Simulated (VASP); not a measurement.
Timings for KZr2CuB2: PBE and HSE06

The system is a crystal of composition KZr2CuB2. A run at the HSE06 level (6 atoms, 3×3×3 k mesh) took 24 min in VASP, with 1 MPI rank on an AMD EPYC 7R13 (Zen 3).

Cell: 6 atoms, space group I4mm, edges of 4.167, 4.167 and 6.015 Å, angles of 69.7°, 69.7° and 90°, 15.17 Å³ per atom. Single points with forces, stress and fields on a grid, run with VASP 6.6.1. Settings: no spin polarisation.

Method  Basis                             k mesh  Gap (eV)  Pressure (GPa)  Largest force (eV/Å)  Wall time  Hardware
PBE     PAW (B, Cu, K_sv, Zr_sv), 600 eV  9×9×9   none      35.8            5.702                 4.3 min    1 MPI rank, Intel Xeon (Emerald Rapids)
HSE06   PAW (B, Cu, K_sv, Zr_sv), 520 eV  3×3×3   none      37.9            6.180                 24 min     1 MPI rank, AMD EPYC 7R13 (Zen 3)

No ratio is drawn from the two times, since the runs differ in hardware and settings. The forces show that the atoms are well away from equilibrium. The time of HSE06 includes a first step with PBE, which took 21 s. A busy host probably lengthened the run of HSE06.

Each step of the HSE06 run was launched with:
    mpirun -np 1 vasp_std > vasp.out

Times are wall-clock times, each measured once on a shared host, where other jobs can slow it. The 3×3×3 mesh is coarse, and a denser one would cost more. The results hold for the settings shown, and need not be converged.
